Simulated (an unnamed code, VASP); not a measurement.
# Sc3B2N: results and run times by method

The system is a crystal of composition Sc3B2N. A run at the r²SCAN level (12 atoms, 6×6×8 k mesh) finished in 65 s in the unnamed code, on 1 thread of an Intel Xeon Platinum 8259CL (Cascade Lake).

Starting cell: 12 atoms, space group P4/mbm, edges of 6.187, 6.187 and 4.124 Å, angles of 90°, 13.16 Å³ per atom. Relaxation of cell and atoms, computed with VASP 6.6.1. Settings: plane waves to 600 eV with PAW (B, N, Sc_sv); a 6×6×8 k mesh; no spin polarisation; PBE. Result: relaxed volume 13.18 Å³/atom, no gap.

Another cell: 12 atoms, space group P4/mbm, edges of 6.179, 6.179 and 4.128 Å, angles of 90°, 13.14 Å³ per atom. Single point with forces and stress, computed with the unnamed code. Settings: plane waves to 500 eV with PAW; a 6×6×8 k mesh; no spin polarisation. r²SCAN took 65 s on 1 thread of an Intel Xeon Platinum 8259CL (Cascade Lake). Result: no gap, pressure −0.7 GPa, largest force 0.118 eV/Å.

The r²SCAN run was launched with `dft run input.yaml --threads 1 --pin off --max-ram 2560MiB --backend cpu --events-out ev --progress --plain --runs-dir out`.

Each time is the wall time of a single run on a shared host, where other jobs can slow it. The unnamed code was a development build of December 2026, and later builds may differ in speed. Results belong to these settings; their convergence is not shown here.
